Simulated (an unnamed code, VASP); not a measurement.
# How long does r²SCAN take for Mg2OsH6?

The system is a crystal of composition Mg2OsH6. A relaxation of cell and atoms at the r²SCAN+rVV10 level (9 atoms, 6×6×4 k mesh) finished in 41 s in the unnamed code, on 4 threads of an AMD EPYC 9R45 (Zen 5).

Starting cell: 9 atoms, space group C222, edges of 5.035, 5.035 and 6.011 Å, angles of 90°, 90° and 77.1°, 16.51 Å³ per atom. Relaxation of cell and atoms, run with the unnamed code. Settings: plane waves to 500 eV with PAW; a 6×6×4 k mesh; no spin polarisation. r²SCAN+rVV10 took 41 s on 4 threads of an AMD EPYC 9R45 (Zen 5). Result: relaxed volume 14.52 Å³/atom, gap 2.88 eV.

The cell is the same as at the start above. Single point with forces, stress and fields on a grid, run with VASP 6.6.1. Settings: plane waves to 600 eV with PAW (H, Mg, Os); a 6×6×4 k mesh; no spin polarisation; PBEsol. Result: gap 2.64 eV, pressure 0.2 GPa, largest force 0.052 eV/Å.

The r²SCAN+rVV10 run was launched with `dft run input.yaml --threads 4 --pin off --max-ram 4608MiB --backend cpu --events-out ev --progress --plain --runs-dir out`.

Times are wall-clock times, each measured once on a host shared with other jobs, which makes it rough. The unnamed code was a development build of December 2026, and later builds may differ in speed. Gaps are read on the k mesh, which can miss the band edges. Results belong to these settings; their convergence is not shown here.
